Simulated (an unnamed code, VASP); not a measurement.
# Hf2Sb at 2 levels of theory: results, times and hardware

The system is a crystal of composition Hf2Sb. A relaxation of cell and atoms at the r²SCAN level (6 atoms, 4×4×6 k mesh) needed 2.0 min in the unnamed code, on 2 threads of an Arm Neoverse V2.

Starting cell: 6 atoms, space group P4_2/mnm, edges of 5.902, 5.902 and 3.602 Å, angles of 90°, 20.91 Å³ per atom. Relaxation of cell and atoms, computed with the unnamed code. Settings: plane waves to 500 eV with PAW; a 4×4×6 k mesh; no spin polarisation. r²SCAN took 2.0 min on 2 threads of an Arm Neoverse V2. Result: relaxed volume 27.62 Å³/atom, no gap.

Starting cell: 6 atoms, space group P4_2/mnm, edges of 6.409, 6.409 and 3.944 Å, angles of 90°, 27.00 Å³ per atom. Relaxation of cell and atoms, run with VASP 6.6.1. Settings: plane waves to 500 eV with PAW (Hf_pv, Sb); a 6×6×10 k mesh; no spin polarisation; PBEsol. Result: relaxed volume 27.07 Å³/atom, no gap.

The r²SCAN run was launched with `dft run input.yaml --threads 2 --pin off --max-ram 5120MiB --backend cpu --events-out ev --progress --plain --runs-dir out`.

Times are wall-clock times, each measured once on a host shared with other jobs, which makes it rough. The times of the unnamed code are those of a development build of December 2026. Results belong to these settings; their convergence is not shown here.
